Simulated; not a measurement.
# Timings for CH5MgN: PBE, CCSD(T) and more

CH5MgN has 8 atoms, and is taken here as neutral and with spin multiplicity 1. A run at the CCSD(T)/def2-TZVPP level (164 basis functions) needed 35 s, on 2 threads of an Arm Neoverse V1. Every run below took under a minute.

Neighbour distances include: Mg–N 2.19 Å, C–N 1.26 Å, Mg–H 1.73 to 1.74 Å, N–H 1.02 Å. Single points, run with an electronic-structure code. Settings: def2-TZVPP (164 functions). Hardware for each run: 2 threads of an Arm Neoverse V1.

| Method | Energy (hartree) | Correlation energy (hartree) | HOMO–LUMO gap (eV) | Wall time | Notes |
| --- | --- | --- | --- | --- | --- |
| PBE-D4 | −295.68352 | – | – | 1.6 s |  |
| r²SCAN-D4 | −295.84754 | – | – | 3.3 s |  |
| B3LYP-D4 | −295.97392 | – | – | 1.8 s |  |
| PBE0-D4 | −295.71113 | – | 4.19 | 1.9 s |  |
| ωB97M-V | −295.87157 | – | – | 7.0 s |  |
| CCSD(T) | −295.48107 | −0.64576 | – | 35 s | 3 frozen orbitals |

With matching settings and hardware, r²SCAN-D4 took about 2.1 times as long as PBE-D4, ωB97M-V about 4.5 times and CCSD(T) about 22 times.

The CCSD(T) run was launched with `dft run in.yaml --threads 2 --pin off --events-out ev --progress --plain --max-ram 4352MiB`.

Each time is the wall time of a single run on a host shared with other jobs, which makes it rough. The times of the program are those of a development build of December 2026. Unless noted, its times include a search for a lower state from other starts. The results hold for the settings shown, and need not be converged.
